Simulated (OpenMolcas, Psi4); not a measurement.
# C16H11NS at 2 levels of theory: results, times and hardware

C16H11NS has 29 atoms, and is taken here with a charge of −1 and with spin multiplicity 2. A run at the MN15/MINI level (105 basis functions) needed 2.6 min in OpenMolcas, on 1 thread of an Intel Xeon Platinum 8488C (Sapphire Rapids).

Neighbour distances: C–S 1.75 Å, C–N 1.37 to 1.40 Å, C–C 1.36 to 1.44 Å, C–H 1.07 to 1.08 Å. Single point with forces, run with OpenMolcas 26.06. Settings: MINI (105 functions); unrestricted; RICD fitting. MN15 took 2.6 min on 1 thread of an Intel Xeon Platinum 8488C (Sapphire Rapids). Result: energy −1059.88035 hartree.

The geometry is the same as above. Single point, computed with Psi4 1.11. Settings: DZP (351 functions); unrestricted; density fitting; Cartesian functions; HF. Result: energy −1064.32428 hartree.

The highest filled level lies above zero in at least one run, where the extra charge is then held only by the finite basis. ⟨S²⟩ of the unrestricted determinant reaches 1.15, against 0.75 for a pure spin state.

The MN15/MINI run was launched with `pymolcas test.input > test.log`.

Times are wall-clock times, each measured once on a shared host, where other jobs can slow it. The results hold for the settings shown, and need not be converged.
